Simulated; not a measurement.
# C2H5BSi: results and run times by method

C2H5BSi (SMILES B[SiH2]C#C) has 9 atoms, and is taken here as neutral and with spin multiplicity 1. A run at the CCSD(T)/def2-TZVPP level (205 basis functions) took 53 s, on 2 threads of an Arm Neoverse V1. Every run below took under a minute.

Neighbour distances include: Si–C 1.83 Å, B–Si 2.01 Å, C–C 1.21 Å, Si–H 1.49 Å. Single points, run with an electronic-structure code. Settings: def2-TZVPP (205 functions). Each run used 2 threads of an Arm Neoverse V1.
- PBE-D4: 2.0 s; energy −393.19571 hartree
- r²SCAN-D4: 4.3 s; energy −393.40219 hartree
- B3LYP-D4: 2.7 s; energy −393.54386 hartree
- PBE0-D4: 2.8 s; energy −393.23979 hartree, HOMO–LUMO gap 5.36 eV
- ωB97M-V: 8.0 s; energy −393.42289 hartree
- CCSD(T) (8 frozen orbitals): 53 s; energy −392.80848 hartree, correlation energy −0.58782 hartree

With matching settings and hardware, r²SCAN-D4 took about 2.1 times as long as PBE-D4, ωB97M-V about 4.0 times and CCSD(T) about 26 times.

The CCSD(T) run was launched with `dft run in.yaml --threads 2 --pin off --events-out ev --progress --plain --max-ram 4352MiB`.

Each time is the wall time of a single run on a shared host, where other jobs can slow it. The times of the program are those of a development build of December 2026. Unless noted, its times include a search for a lower state from other starts. The results hold for the settings shown, and need not be converged.
